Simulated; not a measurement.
# The cost of calculations on MgHgTe2

The system is a crystal of composition MgHgTe2. A run at the G₀W₀@PBE level (4 atoms, 4×4×2 k mesh) took 6.6 min, on 2 threads of an Arm Neoverse V1. Every run below took under ten minutes.

Cell: 4 atoms, space group P-4m2, edges of 4.632, 4.632 and 6.453 Å, angles of 90°, 34.61 Å³ per atom. Single points, computed with an electronic-structure code. Settings: no spin polarisation.
- PBE (plane waves to 420 eV with PAW; 6×6×4 mesh; also forces, stress and bands on a path): 18 s on 2 threads of an Arm Neoverse V1; gap 0.62 eV, pressure 1.0 GPa, largest force 0.054 eV/Å
- r²SCAN (plane waves to 500 eV with PAW; 6×6×4 mesh; also forces, stress, bands on a path and fields on a grid): 22 s on 2 threads of an Arm Neoverse V1; gap 1.00 eV, pressure 0.0 GPa, largest force 0.000 eV/Å
- HSE06 (plane waves to 420 eV with PAW; 4×4×2 mesh; also forces, stress and bands on a path): 39 s on 4 threads of an Arm Neoverse V2; gap 1.37 eV, pressure −0.1 GPa, largest force 0.033 eV/Å
- PBE0 (plane waves to 420 eV with PAW; 4×4×4 mesh; also forces, stress and bands on a path): 2.7 min on 2 threads of an Arm Neoverse V1; gap 1.98 eV, pressure −0.1 GPa, largest force 0.040 eV/Å
- G₀W₀@PBE (plane waves to 420 eV with PAW; 4×4×2 mesh; 413 empty bands; screening to 120 eV; contour deformation): 6.6 min on 2 threads of an Arm Neoverse V1; gap 1.15 eV

No ratio to PBE is drawn for the higher levels, since the runs differ in hardware or settings. The 1.15 eV of G₀W₀@PBE is a quasiparticle gap; its starting point has 0.61 eV.

Starting cell: 4 atoms, space group P-4m2, edges of 4.671, 4.671 and 6.527 Å, angles of 90°, 35.60 Å³ per atom. Relaxation of cell and atoms, run with an electronic-structure code. Settings: plane waves to 500 eV with PAW; a 6×6×4 k mesh; no spin polarisation. r²SCAN took 79 s on 2 threads of an Arm Neoverse V1. Result: relaxed volume 34.61 Å³/atom, gap 1.00 eV.

The G₀W₀@PBE run was launched with `dft run input.yaml --threads 2 --pin off --max-ram 2211MiB --backend cpu --events-out ev --progress --plain --runs-dir out`.

Each time is the wall time of a single run on a shared host, where other jobs can slow it. The times of the program are those of a development build of December 2026. Gaps are read on the k mesh, which can miss the band edges. Results belong to these settings; their convergence is not shown here.
